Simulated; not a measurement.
# Timings for BH2ClF2: BLYP and PBE0

BH2ClF2 has 6 atoms, and is taken here as neutral and with spin multiplicity 1. A geometry optimisation at the PBE0-D4/def2-SVPD level (109 basis functions) finished in 21 s, on 2 threads of an Arm Neoverse V1. Every run below took under a minute.

Neighbour distances at the start: B–Cl 1.74 Å, B–F 1.31 to 1.32 Å, H–H 0.72 Å. No bond of normal length joins BClF2 and H2, which come within 2.13 Å. Geometry optimisation, run with an electronic-structure code. Settings: def2-SVPD (109 functions). PBE0-D4 took 21 s on 2 threads of an Arm Neoverse V1. Result: energy −685.39367 hartree, dipole 0.27 D.

Neighbour distances at the start: B–Cl 1.83 Å, B–F 1.32 Å, H–H 0.72 Å. No bond of normal length joins BClF2 and H2, which come within 2.20 Å. Geometry optimisation, run with an electronic-structure code. Settings: def2-SVP (70 functions). BLYP-D4 took 16 s on 1 thread of an Arm Neoverse V1. Result: energy −685.72100 hartree, dipole 0.25 D.

The PBE0-D4/def2-SVPD run was launched with `dft run input.yaml --threads 2 --pin off --max-ram 3072MiB --backend cpu --events-out ev --progress --plain --runs-dir out`.

Each time is the wall time of a single run on a host shared with other jobs, which makes it rough. The times of the program are those of a development build of December 2026. Unless noted, its times include a search for a lower state from other starts. Results belong to these settings; their convergence is not shown here.
